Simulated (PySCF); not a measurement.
# The cost of calculations on C6H11O

C6H11O (SMILES CC([O-])C1CCC1) has 18 atoms, and is taken here with a charge of −1 and with spin multiplicity 1. An NMR calculation at the PBE0/aug-cc-pVDZ level (260 basis functions) finished in 24 s in PySCF, on 1 thread of an AMD EPYC 9R45 (Zen 5). Every run below took under a minute.

Neighbour distances: C–O 1.30 Å, C–C 1.53 to 1.58 Å, C–H 1.09 to 1.16 Å. NMR calculations, run with PySCF 2.14.0 (with in-house routines). Settings: density fitting. Hardware for each run: 1 thread of an AMD EPYC 9R45 (Zen 5).

| Method | Basis | Mean C shielding (ppm) | Mean H shielding (ppm) | HOMO–LUMO gap (eV) | Wall time | Notes |
| --- | --- | --- | --- | --- | --- | --- |
| BP86 | pcSseg-1 (174 functions) | 143.6 | 29.82 | 3.63 | 10 s | continuum solvent, cyclohexane |
| PBE0 | aug-cc-pVDZ (260 functions) | 159.7 | 29.89 | 2.89 | 24 s | also field gradients and a triplet excitation |
| X3LYP | 6-31G-J (128 functions) | 149.5 | 31.25 | 5.51 | 8.4 s |  |

No ratio to BP86/pcSseg-1 is drawn for PBE0/aug-cc-pVDZ or X3LYP/6-31G-J, since the runs differ in settings.

Each time is the wall time of a single run on a shared host, where other jobs can slow it. The results hold for the settings shown, and need not be converged.
